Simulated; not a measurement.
# Timings for CH3NSi: HF and r²SCAN

CH3NSi (SMILES C[Si]=[N-]) has 6 atoms, and is taken here with a charge of −1 and with spin multiplicity 2. A run at the r²SCAN-D4/def2-SVPD level (88 basis functions) finished in 2.2 s, on 2 threads of an Arm Neoverse V2. Every run below took under ten seconds.

Neighbour distances: Si–N 1.58 Å, Si–C 1.95 Å, C–H 1.10 Å. Single points, computed with an electronic-structure code. Settings: unrestricted. Each run used 2 threads of an Arm Neoverse V2.

| Method | Basis | Energy (hartree) | Wall time | Notes |
| --- | --- | --- | --- | --- |
| r²SCAN-D4 | def2-SVPD (88 functions) | −383.84949 | 2.2 s | no search from other starts |
| HF | STO-3G (22 functions) | −378.20199 | 0.18 s |  |

No ratio is drawn from the two times, since the runs differ in settings. The highest filled level lies above zero in at least one run, where the extra charge is then held only by the finite basis. ⟨S²⟩ of the unrestricted determinant reaches 1.22, against 0.75 for a pure spin state.

The r²SCAN-D4/def2-SVPD run was launched with `dft run input.yaml --threads 2 --pin off --max-ram 4350MiB --events-out events.jsonl --progress --plain --runs-dir runs`.

Times are wall-clock times, each measured once on a shared host, where other jobs can slow it. The program was a development build of December 2026, and later builds may differ in speed. Unless noted, its times include a search for a lower state from other starts. Results belong to these settings; their convergence is not shown here.
